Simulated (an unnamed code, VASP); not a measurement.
# IrP2 at 2 levels of theory: results, times and hardware

The system is a crystal of composition IrP2. A relaxation of the atoms at the r²SCAN level (6 atoms, 5×4×8 k mesh) took 57 s in the unnamed code, on 2 threads of an Arm Neoverse V2, building on an earlier run.

Starting cell: 6 atoms, space group Pnnm, edges of 5.129, 5.925 and 2.929 Å, angles of 90°, 14.83 Å³ per atom. Relaxation of the atoms, computed with the unnamed code. Further output: DOS, Bader charges, populations and fields on a grid. Settings: plane waves to 500 eV with PAW; a 5×4×8 k mesh; no spin polarisation; started from an earlier run. r²SCAN took 57 s on 2 threads of an Arm Neoverse V2. Result: no gap.

Another cell: 6 atoms, space group Pnnm, edges of 5.183, 5.997 and 2.965 Å, angles of 90°, 15.36 Å³ per atom. Single point with forces and stress, run with VASP 6.6.1. Settings: plane waves to 500 eV with PAW (Ir, P); a 5×5×9 k mesh; no spin polarisation; PBEsol with 1 MPI rank on an AMD EPYC 7R13 (Zen 3). Result: no gap, pressure −6.3 GPa, largest force 0.243 eV/Å.

A busy host probably lengthened the run of PBEsol.

The r²SCAN run was launched with `dft run input.yaml --threads 2 --pin off --max-ram 3584MiB --backend cpu --events-out ev --progress --plain --runs-dir out`.

Times are wall-clock times, each measured once on a host shared with other jobs, which makes it rough. The times of the unnamed code are those of a development build of December 2026. Results belong to these settings; their convergence is not shown here.
